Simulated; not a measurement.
# How long does CCSD(T) take for CH5BFSi?

CH5BFSi has 9 atoms, and is taken here with a charge of +1 and with spin multiplicity 1. A run at the CCSD(T)/def2-TZVPP level (205 basis functions) finished in 55 s, on 2 threads of an Intel Xeon Platinum 8175M (Skylake). Every run below took under a minute.

Neighbour distances include: Si–C 1.94 Å, B–Si 2.02 Å, B–F 1.44 Å, Si–H 1.48 Å. Single points, run with an electronic-structure code. Settings: def2-TZVPP (205 functions). Each one ran with 2 threads of an Intel Xeon Platinum 8175M (Skylake).
- PBE-D4: 2.4 s; energy −454.67258 hartree
- r²SCAN-D4: 3.8 s; energy −454.90457 hartree
- B3LYP-D4: 3.5 s; energy −455.05580 hartree
- PBE0-D4: 3.3 s; energy −454.71342 hartree, HOMO–LUMO gap 6.52 eV
- ωB97M-V: 9.5 s; energy −454.93283 hartree
- CCSD(T) (8 frozen orbitals): 55 s; energy −454.26331 hartree, correlation energy −0.67256 hartree

At the same numerical settings on the same kind of machine, r²SCAN-D4 took about 1.6 times as long as PBE-D4, ωB97M-V about 4.0 times and CCSD(T) about 23 times.

The CCSD(T) run was launched with `dft run in.yaml --threads 2 --pin off --events-out ev --progress --plain --max-ram 4352MiB`.

Times are wall-clock times, each measured once on a shared host, where other jobs can slow it. The program was a development build of December 2026, and later builds may differ in speed. Unless noted, its times include a search for a lower state from other starts. The results hold for the settings shown, and need not be converged.
